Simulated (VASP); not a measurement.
# How long does r²SCAN take for Zr3MoSeS?

The system is an interface cell of composition Zr3MoSeS. A run at the r²SCAN level (6 atoms, 12×12×1 k mesh) finished in 22 min in VASP, with 1 MPI rank on an AMD EPYC (Zen 5).

Cell: 6 atoms, edges of 3.140, 3.140 and 25.129 Å, angles of 90°, 90° and 120°. Single point with forces and stress, run with VASP 6.6.1. Settings: plane waves to 400 eV with PAW (Mo_sv, S, Se, Zr_sv); a 12×12×1 k mesh; no spin polarisation. PBEsol-D3(BJ) took 6.2 min with 1 MPI rank on an Intel Xeon Platinum 8481C (Sapphire Rapids). Result: no gap, largest force 0.040 eV/Å.

Another structure of this composition: 6 atoms, edges of 3.250, 3.250 and 25.283 Å, angles of 90°, 90° and 120°. Single point with forces and stress, computed with VASP 6.6.1. Settings: plane waves to 440 eV with PAW (Mo_sv, S, Se, Zr_sv); a 12×12×1 k mesh; no spin polarisation. r²SCAN took 22 min with 1 MPI rank on an AMD EPYC (Zen 5). Result: no gap, largest force 0.041 eV/Å.

The time of r²SCAN includes a first step with PBE, which took 5.0 min.

Each step of the r²SCAN run was launched with `mpirun -np 1 vasp_std > vasp.out`.

Times are wall-clock times, each measured once on a host shared with other jobs, which makes it rough. The results hold for the settings shown, and need not be converged.
